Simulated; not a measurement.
# C26H36O8 at 3 levels of theory: results, times and hardware

C26H36O8 has 70 atoms, and is taken here with a charge of −1 and with spin multiplicity 2. A run at the PBE0-D4/def2-SVP level (656 basis functions) took 26 s, on one NVIDIA H100 GPU and 2 threads of an AMD EPYC 7R13 (Zen 3). Every run below took under a minute.

Neighbour distances: C–O 1.20 to 1.45 Å, C–C 1.40 to 1.57 Å, C–H 1.10 to 1.11 Å. Single points, run with an electronic-structure code. Settings: unrestricted; no search from other starts; density fitting. Each one ran with one NVIDIA H100 GPU and 2 threads of an AMD EPYC 7R13 (Zen 3).
- PBE-D4 (def2-SVP, 656 functions; started from an earlier run): 13 s; energy −1611.25402 hartree
- B3LYP5 (cc-pVDZ, 656 functions; also forces): 23 s; energy −1613.38553 hartree
- PBE0-D4 (def2-SVP, 656 functions): 26 s; energy −1611.34679 hartree

No ratio to PBE-D4/def2-SVP is drawn for B3LYP5/cc-pVDZ or PBE0-D4/def2-SVP, since the runs differ in settings. The highest filled level lies above zero in at least one run, where the extra charge is then held only by the finite basis.

The PBE0-D4/def2-SVP run was launched with `dft run in.yaml --threads 2 --pin off --events-out ev --progress --plain --max-ram 22528MiB --backend cuda --devices 0, --max-vram 18GiB`.

Times are wall-clock times, each measured once on a shared host, where other jobs can slow it. Other jobs may have used the GPU too. The times of the program are those of a development build of December 2026. The results hold for the settings shown, and need not be converged.
